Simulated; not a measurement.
# The cost of calculations on C4H5BrOSi

C4H5BrOSi (SMILES [SiH3]c1cocc1Br) has 12 atoms, and is taken here as neutral and with spin multiplicity 1. A run at the CCSD(T)/def2-SVP level (145 basis functions) finished in 1.7 min, on 2 threads of an Intel Xeon at 2.5 GHz (Skylake/Cascade Lake). Every run below took under five minutes.

Neighbour distances include: C–Br 1.88 Å, Si–C 1.87 Å, C–O 1.36 Å, C–C 1.38 to 1.45 Å. Single points, computed with an electronic-structure code. Hardware for each run: 2 threads of an Intel Xeon at 2.5 GHz (Skylake/Cascade Lake).

| Method | Basis | Energy (hartree) | Correlation energy (hartree) | Wall time | Notes |
| --- | --- | --- | --- | --- | --- |
| MP2 | def2-TZVPP (315 functions) | −3091.91438 | −1.26463 | 44 s | 19 frozen orbitals |
| CCSD(T) | def2-SVP (145 functions) | −3091.08583 | −1.11387 | 1.7 min | 19 frozen orbitals |

No ratio is drawn from the two times, since the runs differ in settings.

Another geometry was used too. Neighbour distances include: C–Br 1.88 Å, Si–C 1.88 Å, C–O 1.34 Å, C–C 1.36 to 1.42 Å. Single point, computed with an electronic-structure code. Settings: def2-SVP (145 functions); no search from other starts. r²SCAN-D4 took 6.3 s on 2 threads of an Intel Xeon at 2.5 GHz (Skylake/Cascade Lake). Result: energy −3093.53960 hartree, HOMO–LUMO gap 5.04 eV.

The CCSD(T)/def2-SVP run was launched with `dft run input.yaml --threads 2 --pin off --max-ram 5220MiB --events-out events.jsonl --progress --plain --runs-dir runs`.

Times are wall-clock times, each measured once on a host shared with other jobs, which makes it rough. The times of the program are those of a development build of December 2026. Unless noted, its times include a search for a lower state from other starts. Results belong to these settings; their convergence is not shown here.
